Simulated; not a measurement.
# What HF and r²SCAN cost for SnPH2O

SnPH2O (SMILES [H+].[O]1[PH]#[Sn]1) has 5 atoms, and is taken here with a charge of +1 and with spin multiplicity 1. A run at the r²SCAN-D4/def2-SVP level (68 basis functions) needed 4.8 s, on 1 thread of an Intel Xeon at 2.5 GHz (Skylake/Cascade Lake). Every run below took under ten seconds.

Neighbour distances: Sn–P 2.87 Å, Sn–O 2.09 Å, P–O 1.60 Å, P–H 1.44 Å. No bond of normal length joins SnPHO and H, which come within 1.85 Å. Single points, computed with an electronic-structure code. Each one ran with 1 thread of an Intel Xeon at 2.5 GHz (Skylake/Cascade Lake).
- r²SCAN-D4 (def2-SVP, 68 functions; no search from other starts; core potential): 4.8 s; energy −631.63989 hartree, HOMO–LUMO gap 2.06 eV
- HF (STO-3G, 43 functions): 2.7 s; energy −6374.96742 hartree

No ratio is drawn from the two times, since the runs differ in settings. A busy host probably lengthened the runs of r²SCAN-D4/def2-SVP and HF/STO-3G.

The r²SCAN-D4/def2-SVP run was launched with `dft run input.yaml --threads 1 --pin off --max-ram 2610MiB --events-out events.jsonl --progress --plain --runs-dir runs`.

Times are wall-clock times, each measured once on a shared host, where other jobs can slow it. The times of the program are those of a development build of December 2026. Unless noted, its times include a search for a lower state from other starts. The results hold for the settings shown, and need not be converged.
